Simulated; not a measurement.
What r²SCAN and CCSD(T) cost for C5H7BrO

C5H7BrO (SMILES O=C1CCC(Br)C1) has 14 atoms, and is taken here as neutral and with spin multiplicity 1. A run at the CCSD(T)/def2-SVP level (151 basis functions) finished in 51 s, on 4 threads of an Arm Neoverse V1. Every run below took under a minute.

Neighbour distances: C–Br 1.96 Å, C–O 1.20 Å, C–C 1.52 to 1.53 Å, C–H 1.10 to 1.11 Å. Single points, computed with an electronic-structure code. Hardware for each run: 4 threads of an Arm Neoverse V1.

Method   Basis                       Energy (hartree)  Correlation energy (hartree)  Wall time  Notes
MP2      def2-TZVPP (332 functions)  −2842.13210       −1.33107                      11 s       15 frozen orbitals
CCSD(T)  def2-SVP (151 functions)    −2841.35849       −1.17752                      51 s       15 frozen orbitals

No cost ratio is given, since the runs differ in settings.

Another geometry was used too. Neighbour distances: C–Br 1.96 Å, C–O 1.20 Å, C–C 1.52 to 1.53 Å, C–H 1.09 Å. Single point, run with an electronic-structure code. Settings: def2-SVP (151 functions); no search from other starts. r²SCAN-D4 took 2.6 s on 4 threads of an Arm Neoverse V1. Result: energy −2843.45783 hartree.

The CCSD(T)/def2-SVP run was launched with:
    dft run input.yaml --threads 4 --pin off --max-ram 7830MiB --events-out events.jsonl --progress --plain --runs-dir runs

Each time is the wall time of a single run on a host shared with other jobs, which makes it rough. The times of the program are those of a development build of December 2026. Unless noted, its times include a search for a lower state from other starts. Results belong to these settings; their convergence is not shown here.
